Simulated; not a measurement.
# The cost of calculations on C3H9NOSi

C3H9NOSi (SMILES NC1([SiH3])COC1) has 15 atoms, and is taken here as neutral and with spin multiplicity 1. A run at the r²SCAN-D4/def2-SVP level (133 basis functions) took 7.2 s, on 2 threads of an AMD EPYC (Zen 3).

Neighbour distances include: Si–C 1.91 Å, C–O 1.43 Å, C–N 1.46 Å, C–C 1.54 Å. Single points, run with an electronic-structure code. Hardware for each run: 2 threads of an AMD EPYC (Zen 3).
- r²SCAN-D4 (def2-SVP, 133 functions; no search from other starts): 7.2 s; energy −538.69145 hartree, HOMO–LUMO gap 5.62 eV
- HF (STO-3G, 43 functions): 0.96 s; energy −530.61508 hartree

No ratio is drawn from the two times, since the runs differ in settings.

The r²SCAN-D4/def2-SVP run was launched with `dft run input.yaml --threads 2 --pin off --max-ram 5220MiB --events-out events.jsonl --progress --plain --runs-dir runs`.

Each time is the wall time of a single run on a shared host, where other jobs can slow it. The program was a development build of December 2026, and later builds may differ in speed. Unless noted, its times include a search for a lower state from other starts. The results hold for the settings shown, and need not be converged.
